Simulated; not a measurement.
C4H8B2S at 3 levels of theory: results, times and hardware

C4H8B2S (SMILES BSB(C)C#CC) has 15 atoms, and is taken here as neutral and with spin multiplicity 1. A run at the CCSD(T)/def2-SVP level (142 basis functions) needed 21 s, on 4 threads of an Arm Neoverse V1. Every run below took under a minute.

Neighbour distances include: B–S 1.80 to 1.86 Å, C–C 1.23 to 1.45 Å, B–C 1.51 to 1.57 Å, C–H 1.11 Å. Single points, computed with an electronic-structure code. Hardware for each run: 4 threads of an Arm Neoverse V1.

Method   Basis                       Energy (hartree)  Correlation energy (hartree)  Wall time  Notes
MP2      def2-TZVPP (340 functions)  −604.13798        −1.02083                      8.1 s      11 frozen orbitals
CCSD(T)  def2-SVP (142 functions)    −603.69317        −0.93370                      21 s       11 frozen orbitals

No cost ratio is given, since the runs differ in settings.

Another geometry was used too. Neighbour distances include: B–S 1.76 to 1.83 Å, C–C 1.21 to 1.44 Å, B–C 1.50 to 1.58 Å, C–H 1.09 Å. Single point, run with an electronic-structure code. Settings: def2-SVP (142 functions); no search from other starts. r²SCAN-D4 took 1.7 s on 4 threads of an Arm Neoverse V1. Result: energy −604.68913 hartree.

The CCSD(T)/def2-SVP run was launched with:
    dft run input.yaml --threads 4 --pin off --max-ram 7830MiB --events-out events.jsonl --progress --plain --runs-dir runs

Times are wall-clock times, each measured once on a shared host, where other jobs can slow it. The times of the program are those of a development build of December 2026. Unless noted, its times include a search for a lower state from other starts. Results belong to these settings; their convergence is not shown here.
